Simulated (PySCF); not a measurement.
# What CAM-B3LYP and PBE0 cost for C5H8FO2

C5H8FO2 (SMILES CCC(CF)=C([O-])O) has 16 atoms, and is taken here with a charge of −1 and with spin multiplicity 1. An NMR calculation at the PBE0/pcSseg-1 level (176 basis functions) took 19 s in PySCF, on 1 thread of an Arm Neoverse V1. Every run below took under a minute.

Neighbour distances include: C–F 1.48 Å, C–O 1.25 to 1.39 Å, C–C 1.40 to 1.53 Å, O–H 0.96 Å. NMR calculation, computed with PySCF 2.14.0 (with in-house routines). Settings: pcSseg-1 (176 functions); density fitting. PBE0 took 19 s on 1 thread of an Arm Neoverse V1. Result: mean C shielding 107.9 ppm, mean H shielding 28.88 ppm, HOMO–LUMO gap 5.97 eV.

The geometry is the same as above. Single point, computed with PySCF 2.14.0 (with in-house routines). Settings: aug-cc-pVDZ (256 functions); density fitting. CAM-B3LYP-D3(BJ) took 16 s on 1 thread of an Arm Neoverse V1. Result: energy −445.57214 hartree, HOMO–LUMO gap 4.99 eV.

Each time is the wall time of a single run on a shared host, where other jobs can slow it. The results hold for the settings shown, and need not be converged.
